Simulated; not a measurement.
C4H6ClFO at 2 levels of theory: results, times and hardware

C4H6ClFO (SMILES CC1OC1C(F)Cl) has 13 atoms, and is taken here as neutral and with spin multiplicity 1. A run at the r²SCAN-D4/def2-SVP level (132 basis functions) took 1.5 s, on 4 threads of an Arm Neoverse V1. Every run below took under ten seconds.

Neighbour distances include: C–Cl 1.79 Å, C–F 1.35 Å, C–O 1.39 to 1.40 Å, C–C 1.47 to 1.51 Å. Single points, run with an electronic-structure code. Each one ran with 4 threads of an Arm Neoverse V1.

Method     Basis                     Energy (hartree)  Wall time  Notes
r²SCAN-D4  def2-SVP (132 functions)  −790.66550        1.5 s      no search from other starts
HF         STO-3G (45 functions)     −779.54439        0.18 s

No cost ratio is given, since the runs differ in settings.

The r²SCAN-D4/def2-SVP run was launched with:
    dft run input.yaml --threads 4 --pin off --max-ram 7830MiB --events-out events.jsonl --progress --plain --runs-dir runs

Each time is the wall time of a single run on a host shared with other jobs, which makes it rough. The times of the program are those of a development build of December 2026. Unless noted, its times include a search for a lower state from other starts. Results belong to these settings; their convergence is not shown here.
